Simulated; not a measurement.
# What r²SCAN and CCSD(T) cost for C3H5ClF2O2S

C3H5ClF2O2S (SMILES CCC(F)(F)S(=O)(=O)Cl) has 14 atoms, and is taken here as neutral and with spin multiplicity 1. A run at the CCSD(T)/def2-SVP level (159 basis functions) needed 78 s, on 4 threads of an Arm Neoverse V1. Every run below took under five minutes.

Neighbour distances include: S–Cl 2.08 Å, S–O 1.45 Å, C–S 1.88 Å, C–F 1.33 Å. Single points, computed with an electronic-structure code. Each one ran with 4 threads of an Arm Neoverse V1.
- MP2 (def2-TZVPP, 371 functions; 17 frozen orbitals): 14 s; energy −1324.18364 hartree, correlation energy −1.86608 hartree
- CCSD(T) (def2-SVP, 159 functions; 17 frozen orbitals): 78 s; energy −1322.92633 hartree, correlation energy −1.53419 hartree

No ratio is drawn from the two times, since the runs differ in settings.

Another geometry was used too. Neighbour distances include: S–Cl 2.02 Å, S–O 1.42 Å, C–S 1.87 Å, C–F 1.34 Å. Single point, computed with an electronic-structure code. Settings: def2-SVP (159 functions); no search from other starts. r²SCAN-D4 took 3.0 s on 4 threads of an Arm Neoverse V1. Result: energy −1324.88581 hartree.

The CCSD(T)/def2-SVP run was launched with `dft run input.yaml --threads 4 --pin off --max-ram 7830MiB --events-out events.jsonl --progress --plain --runs-dir runs`.

Times are wall-clock times, each measured once on a host shared with other jobs, which makes it rough. The program was a development build of December 2026, and later builds may differ in speed. Unless noted, its times include a search for a lower state from other starts. Results belong to these settings; their convergence is not shown here.
